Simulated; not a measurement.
# Timings for AlH5SO: PBE and B3LYP

AlH5SO has 8 atoms, and is taken here as neutral and with spin multiplicity 1. A geometry optimisation at the B3LYP/def2-SVP level (75 basis functions) needed 13 s, on 1 thread of an AMD EPYC 9R45 (Zen 5). Every run below took under a minute.

Neighbour distances at the start: Al–O 1.76 Å, S–H 1.35 to 1.38 Å, Al–H 1.58 Å, O–H 0.96 Å. No bond of normal length joins AlH3O and H2S, which come within 2.21 Å. Geometry optimisation, computed with an electronic-structure code. Settings: def2-SVP (75 functions). B3LYP took 13 s on 1 thread of an AMD EPYC 9R45 (Zen 5). Result: energy −718.67477 hartree, dipole 2.76 D.

Neighbour distances at the start: Al–O 1.77 Å, S–H 1.36 to 1.39 Å, Al–H 1.59 to 1.60 Å, O–H 0.97 Å. No bond of normal length joins AlH3O and H2S, which come within 2.21 Å. Geometry optimisation, run with an electronic-structure code. Settings: def2-SVP (75 functions). PBE took 20 s on 1 thread of an Arm Neoverse V1. Result: energy −718.22704 hartree, dipole 1.96 D.

The B3LYP run was launched with `dft run input.yaml --threads 1 --pin off --max-ram 2048MiB --backend cpu --events-out ev --progress --plain --runs-dir out`.

Each time is the wall time of a single run on a host shared with other jobs, which makes it rough. The times of the program are those of a development build of December 2026. Unless noted, its times include a search for a lower state from other starts. Results belong to these settings; their convergence is not shown here.
